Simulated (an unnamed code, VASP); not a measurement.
# What HSE06 cost for BaCrS2

The system is a crystal of composition BaCrS2. A run at the HSE06 level (8 atoms, 3×3×1 k mesh) took 12 min in VASP, with 1 MPI rank on an Intel Xeon Platinum 8488C (Sapphire Rapids).

Starting cell: 8 atoms, space group Pmmn, edges of 4.260, 4.794 and 9.441 Å, angles of 90°, 24.10 Å³ per atom. Relaxation of cell and atoms, run with the unnamed code. Further output: DOS, Bader charges, populations and fields on a grid. Settings: plane waves to 500 eV with PAW; a 5×5×3 k mesh; spin-polarised; started from an earlier run; r²SCAN+U (U = 2.68 eV on Cr). Result: relaxed volume 25.09 Å³/atom, no gap, net moment 8.00 μB.

Another cell: 8 atoms, space group Pmmn, edges of 4.254, 4.787 and 9.429 Å, angles of 90°, 24.01 Å³ per atom. Single point with forces and stress, computed with VASP 6.6.1. Settings: plane waves to 400 eV with PAW (Ba_sv, Cr_pv, S); a 3×3×1 k mesh; no spin polarisation. HSE06 took 12 min with 1 MPI rank on an Intel Xeon Platinum 8488C (Sapphire Rapids). Result: gap 0.86 eV, pressure −2.7 GPa, largest force 1.197 eV/Å.

The forces show that the atoms are well away from equilibrium. The time of HSE06 includes a first step with PBE, which took 21 s. A busy host probably lengthened the run of HSE06.

Each step of the HSE06 run was launched with `mpirun -np 1 vasp_std > vasp.out`.

Times are wall-clock times, each measured once on a shared host, where other jobs can slow it. Gaps are read on the k mesh, which can miss the band edges. The results hold for the settings shown, and need not be converged.
